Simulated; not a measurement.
# What HF and r²SCAN cost for CH4Cl2SiTe

CH4Cl2SiTe (SMILES C[Te](Cl)=[SiH]Cl) has 9 atoms, and is taken here as neutral and with spin multiplicity 1. A run at the r²SCAN-D4/def2-SVP level (114 basis functions) took 2.4 s, on 2 threads of an Intel Xeon Platinum 8259CL (Cascade Lake).

Neighbour distances include: Te–Cl 2.33 Å, Si–Te 2.61 Å, C–Te 2.14 Å, Si–Cl 2.11 Å. Single points, run with an electronic-structure code. Hardware for each run: 2 threads of an Intel Xeon Platinum 8259CL (Cascade Lake).

| Method | Basis | Energy (hartree) | Wall time | Notes |
| --- | --- | --- | --- | --- |
| r²SCAN-D4 | def2-SVP (114 functions) | −1518.02134 | 2.4 s | no search from other starts; core potential |
| HF | STO-3G (63 functions) | −7781.64716 | 0.97 s |  |

No ratio is drawn from the two times, since the runs differ in settings.

The r²SCAN-D4/def2-SVP run was launched with `dft run input.yaml --threads 2 --pin off --max-ram 4350MiB --events-out events.jsonl --progress --plain --runs-dir runs`.

Each time is the wall time of a single run on a shared host, where other jobs can slow it. The program was a development build of December 2026, and later builds may differ in speed. Unless noted, its times include a search for a lower state from other starts. Results belong to these settings; their convergence is not shown here.
